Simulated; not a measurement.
# Timings for C4H3FN2O2: r²SCAN, CCSD(T) and more

C4H3FN2O2 (SMILES O=C(O)c1c[nH]c(F)n1) has 12 atoms, and is taken here as neutral and with spin multiplicity 1. A run at the CCSD(T)/def2-SVP level (141 basis functions) finished in 47 s, on 4 threads of an Arm Neoverse V1. Every run below took under a minute.

Neighbour distances include: C–F 1.32 Å, C–O 1.22 to 1.37 Å, C–N 1.30 to 1.39 Å, C–C 1.39 to 1.48 Å. Single points, run with an electronic-structure code. Each one ran with 4 threads of an Arm Neoverse V1.
- MP2 (def2-TZVPP, 321 functions; 9 frozen orbitals): 9.6 s; energy −513.21739 hartree, correlation energy −1.72572 hartree
- CCSD(T) (def2-SVP, 141 functions; 9 frozen orbitals): 47 s; energy −512.34072 hartree, correlation energy −1.45252 hartree

No ratio is drawn from the two times, since the runs differ in settings.

Another geometry was used too. Neighbour distances include: C–F 1.32 Å, C–O 1.20 to 1.35 Å, C–N 1.29 to 1.37 Å, C–C 1.37 to 1.47 Å. Single point, run with an electronic-structure code. Settings: def2-SVP (141 functions); no search from other starts. r²SCAN-D4 took 1.9 s on 4 threads of an Arm Neoverse V1. Result: energy −513.40014 hartree.

The CCSD(T)/def2-SVP run was launched with `dft run input.yaml --threads 4 --pin off --max-ram 7830MiB --events-out events.jsonl --progress --plain --runs-dir runs`.

Times are wall-clock times, each measured once on a shared host, where other jobs can slow it. The times of the program are those of a development build of December 2026. Unless noted, its times include a search for a lower state from other starts. Results belong to these settings; their convergence is not shown here.
